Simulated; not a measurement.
# How long does PBE0 take for MoH3O4?

MoH3O4 has 8 atoms, and is taken here with a charge of −1 and with spin multiplicity 1. A run at the PBE0-D4/def2-TZVPD level (227 basis functions) needed 4.5 s, on 4 threads of an Arm Neoverse V1. Every run below took under a minute.

Neighbour distances: Mo–O 1.68 to 1.89 Å, O–H 0.97 Å. Single points, computed with an electronic-structure code. Settings: def2-TZVPD (227 functions); no search from other starts; core potential. Each run used 4 threads of an Arm Neoverse V1.
- PBE-D4 (started from an earlier run): 3.3 s; energy −370.96632 hartree, HOMO–LUMO gap 0.80 eV
- PBE0-D4: 4.5 s; energy −370.88554 hartree, HOMO–LUMO gap 2.24 eV
- ωB97X-V (started from an earlier run): 14 s; energy −371.06186 hartree, HOMO–LUMO gap 5.67 eV

No ratio to PBE-D4 is drawn for PBE0-D4 or ωB97X-V, because of different settings or a start from an earlier run. The highest filled level lies above zero in at least one run, where the extra charge is then held only by the finite basis.

The PBE0-D4 run was launched with `dft run in.yaml --threads 4 --pin off --events-out ev --progress --plain --max-ram 4787MiB`.

Times are wall-clock times, each measured once on a shared host, where other jobs can slow it. The program was a development build of December 2026, and later builds may differ in speed. The results hold for the settings shown, and need not be converged.
